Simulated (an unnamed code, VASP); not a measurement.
# MnAg3 at 2 levels of theory: results, times and hardware

The system is a crystal of composition MnAg3. A relaxation of cell and atoms at the r²SCAN level (4 atoms, 6×6×6 k mesh) finished in 24 min in VASP, with 1 MPI rank on an Intel Xeon.

Starting cell: 4 atoms, space group Fm-3m, edges of 4.733 Å, angles of 60°, 18.74 Å³ per atom. Relaxation of cell and atoms, run with the unnamed code. Further output: populations. Settings: plane waves to 420 eV with PAW; a 4×4×4 k mesh; spin-polarised; PBE. Result: relaxed volume 17.36 Å³/atom, no gap, net moment 4.21 μB.

Starting cell: 4 atoms, space group Fm-3m, edges of 4.236 Å, angles of 60°, 13.43 Å³ per atom. Relaxation of cell and atoms, computed with VASP 6.6.1. Further output: populations. Settings: plane waves to 550 eV with PAW (Ag, Mn_pv); a 6×6×6 k mesh; spin-polarised. r²SCAN took 24 min with 1 MPI rank on an Intel Xeon. Result: relaxed volume 17.06 Å³/atom, no gap, net moment 4.45 μB.

The time of r²SCAN includes a first relaxation with PBE, which took 5.3 min.

Each step of the r²SCAN run was launched with `mpirun -np 1 vasp_std > vasp.out`.

Each time is the wall time of a single run on a host shared with other jobs, which makes it rough. The results hold for the settings shown, and need not be converged.
